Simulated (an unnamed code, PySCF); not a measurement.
# The cost of calculations on SnBr4

SnBr4 (SMILES [Br][Sn]([Br])([Br])[Br]) has 5 atoms, and is taken here as neutral and with spin multiplicity 3, which need not be its ground state. A run at the B3LYP-D4/def2-TZVP level (242 basis functions) took 23 min in PySCF, on 2 threads of an Arm Neoverse V1.

Neighbour distances: Sn–Br 2.45 Å. Single point, computed with the unnamed code. Settings: def2-SVP (154 functions); restricted open-shell; core potential; ωB97M-V. Result: energy −10509.07785 hartree.

Another geometry was used too. Neighbour distances: Sn–Br 2.47 Å. Single point, run with PySCF 2.14.0. Settings: def2-TZVP (242 functions); unrestricted; density fitting; core potential. B3LYP-D4 took 23 min on 2 threads of an Arm Neoverse V1. Result: energy −10511.18655 hartree.

The B3LYP-D4/def2-TZVP run was launched with `python input.py`.

Times are wall-clock times, each measured once on a host shared with other jobs, which makes it rough. The unnamed code was a development build of December 2026. Results belong to these settings; their convergence is not shown here.
